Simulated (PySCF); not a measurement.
# The cost of calculations on CH2I

CH2I (SMILES [CH2]I) has 4 atoms, and is taken here as neutral and with spin multiplicity 4, which need not be its ground state. A run at the CCSDT/STO-3G level (34 basis functions) took 1.8 s in PySCF, on 1 thread of an Arm Neoverse V2.

Neighbour distances: C–I 2.03 Å, C–H 1.08 Å. Single points, computed with PySCF 2.14.0. Settings: STO-3G (34 functions); unrestricted. Hardware for each run: 1 thread of an Arm Neoverse V2.

| Method | Energy (hartree) | Correlation energy (hartree) | Dipole (D) | Wall time | Notes |
| --- | --- | --- | --- | --- | --- |
| PBE | −6890.63054 | – | 1.15 | 6.9 s |  |
| SVWN5 | −6884.80517 | – | 0.90 | 3.3 s |  |
| r²SCAN | −6891.49554 | – | 1.20 | 9.6 s |  |
| B3LYP | −6891.32776 | – | 1.36 | 6.3 s |  |
| M06-2X | −6891.55917 | – | 1.40 | 9.6 s |  |
| PBE0 | −6891.00091 | – | 1.28 | 6.0 s |  |
| B2PLYP | −6890.75410 | – | – | 6.6 s | 19 frozen orbitals |
| MP2 | −6888.98063 | −0.02828 | – | 0.75 s | 19 frozen orbitals |
| CISD | −6888.99454 | −0.04219 | – | 0.70 s | 19 frozen orbitals |
| CCSD(T) | −6888.99528 | −0.04294 | – | 0.87 s | 19 frozen orbitals |
| CCSDT | −6888.99538 | −0.04304 | – | 1.8 s | 19 frozen orbitals |

With matching settings and hardware, r²SCAN took about 1.4 times as long as PBE, PBE0 about 0.87 times and B2PLYP about as long. A ratio under one can come from fewer iterations or a quieter host. No ratio to PBE is drawn for some of the others, because of a very short run. CCSDT lies 0.10 millihartree below CCSD(T).

The CCSDT run was launched with `OMP_NUM_THREADS=1 python run.py`.

Times are wall-clock times, each measured once on a host shared with other jobs, which makes it rough. The results hold for the settings shown, and need not be converged.
